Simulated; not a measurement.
# C2H6FNSi at 2 levels of theory: results, times and hardware

C2H6FNSi has 11 atoms, and is taken here with a charge of +1 and with spin multiplicity 2. A run at the ωB97X-V/aug-cc-pVTZ level (372 basis functions) took 43 s, on 4 threads of an Arm Neoverse V2.

Neighbour distances include: Si–F 1.61 Å, Si–N 1.72 Å, Si–C 1.85 Å, C–N 1.26 Å. Single point, computed with an electronic-structure code. Settings: cc-pVTZ-DK (238 functions); unrestricted. LDA took 18 s on 4 threads of an Arm Neoverse V2. Result: energy −521.47397 hartree.

Another geometry was used too. Neighbour distances include: Si–F 1.60 Å, Si–N 1.71 Å, Si–C 1.88 Å, C–N 1.27 Å. The geometry need not be a minimum. Single point, computed with an electronic-structure code. Settings: aug-cc-pVTZ (372 functions); unrestricted; scalar-relativistic. ωB97X-V took 43 s on 4 threads of an Arm Neoverse V2. Result: energy −524.26055 hartree.

The ωB97X-V/aug-cc-pVTZ run was launched with `dft run in.yaml --threads 4 --pin off --events-out ev --progress --plain --max-ram 10444MiB`.

Times are wall-clock times, each measured once on a shared host, where other jobs can slow it. The program was a development build of December 2026, and later builds may differ in speed. Unless noted, its times include a search for a lower state from other starts. Results belong to these settings; their convergence is not shown here.
